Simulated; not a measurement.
# CH2CuNO: results and run times by method

CH2CuNO has 6 atoms, and is taken here as neutral and with spin multiplicity 3, which need not be its ground state. A run at the PBE0-D4/def2-TZVP level (150 basis functions) took 7.0 s, on 4 threads of an Arm Neoverse V2. Every run below took under a minute.

Neighbour distances: Cu–N 1.80 Å, Cu–C 1.80 Å, C–O 1.14 Å, N–H 1.02 Å. Single points, run with an electronic-structure code. Settings: def2-TZVP (150 functions); unrestricted; no search from other starts. Hardware for each run: 4 threads of an Arm Neoverse V2.

| Method | Energy (hartree) | Wall time | Notes |
| --- | --- | --- | --- |
| PBE-D4 | −1809.37265 | 4.8 s | started from an earlier run |
| r²SCAN-D4 | −1809.70220 | 13 s | started from an earlier run |
| PBE0-D4 | −1809.35497 | 7.0 s |  |

No ratio to PBE-D4 is drawn for r²SCAN-D4 or PBE0-D4, because of different settings or a start from an earlier run.

The PBE0-D4 run was launched with `dft run in.yaml --threads 4 --pin off --events-out ev --progress --plain --max-ram 3916MiB`.

Times are wall-clock times, each measured once on a host shared with other jobs, which makes it rough. The program was a development build of December 2026, and later builds may differ in speed. The results hold for the settings shown, and need not be converged.
